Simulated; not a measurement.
# Li4Se2: results and run times by method

Li4Se2 has 6 atoms, and is taken here as neutral and with spin multiplicity 1. A run at the CCSD(T)/def2-TZVPP level (172 basis functions) took 1.7 min, on 4 threads of an Arm Neoverse N1, building on an earlier run. Every run below took under five minutes.

Neighbour distances: Li–Se 2.22 to 2.40 Å, Li–Li 2.55 Å. Single points, run with an electronic-structure code. Settings: no search from other starts; started from an earlier run. Hardware for each run: 4 threads of an Arm Neoverse N1.

| Method | Basis | Energy (hartree) | Correlation energy (hartree) | HOMO–LUMO gap (eV) | Dipole (D) | Wall time | Notes |
| --- | --- | --- | --- | --- | --- | --- | --- |
| PBE-D4 | def2-TZVP (152 functions) | −4832.61472 | – | 2.12 | 10.07 | 3.0 s | also forces |
| r²SCAN-D4 | def2-TZVP (152 functions) | −4833.39138 | – | 2.82 | – | 5.5 s |  |
| B3LYP-D4 | def2-TZVP (152 functions) | −4833.53875 | – | 3.09 | – | 4.1 s |  |
| PBE0-D4 | def2-TZVP (152 functions) | −4832.78967 | – | 3.55 | – | 3.9 s |  |
| ωB97M-V | def2-TZVP (152 functions) | −4833.13439 | – | 6.20 | – | 14 s |  |
| CCSD(T) | def2-TZVPP (172 functions) | −4830.49330 | −0.75406 | – | – | 1.7 min | 18 frozen orbitals |

No ratio to PBE-D4/def2-TZVP is drawn for the higher levels, since the runs differ in settings.

The CCSD(T)/def2-TZVPP run was launched with `dft run in.yaml --threads 4 --pin off --events-out ev --progress --plain --max-ram 3916MiB`.

Each time is the wall time of a single run on a shared host, where other jobs can slow it. The times of the program are those of a development build of December 2026. Results belong to these settings; their convergence is not shown here.
